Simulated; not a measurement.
# How long does RPA@PBE take for Cu5Al2?

Cu5Al2 has 7 atoms, and is taken here with a charge of −1 and with spin multiplicity 1. A run at the RPA@PBE/def2-TZVPD level (326 basis functions) needed 31 s, on 4 threads of an Arm Neoverse V1, building on an earlier run.

Neighbour distances: Cu–Cu 2.43 to 2.51 Å, Cu–Al 2.35 to 2.49 Å. Single points, run with an electronic-structure code. Settings: def2-TZVPD (326 functions); no search from other starts; started from an earlier run. Each one ran with 4 threads of an Arm Neoverse V1.

| Method | Energy (hartree) | Correlation energy (hartree) | HOMO–LUMO gap (eV) | Wall time | Notes |
| --- | --- | --- | --- | --- | --- |
| PBE-D4 | −8686.29726 | – | 0.74 | 16 s | also forces |
| r²SCAN-D4 | −8687.62091 | – | 0.88 | 35 s |  |
| HF | −8678.49724 | – | 4.21 | 26 s |  |
| PBE0-D4 | −8686.25652 | – | 1.74 | 38 s |  |
| r²SCANh-D4 | −8687.48573 | – | 1.26 | 45 s |  |
| B2PLYP | −8685.95096 | – | – | 42 s | 55 frozen orbitals |
| RPA@PBE | −8681.33036 | −3.13600 | – | 31 s | 55 frozen orbitals |

No ratio to PBE-D4 is drawn for the higher levels, since the runs differ in settings.

The RPA@PBE run was launched with `dft run in.yaml --threads 4 --pin off --events-out ev --progress --plain --max-ram 4787MiB`.

Times are wall-clock times, each measured once on a shared host, where other jobs can slow it. The times of the program are those of a development build of December 2026. Results belong to these settings; their convergence is not shown here.
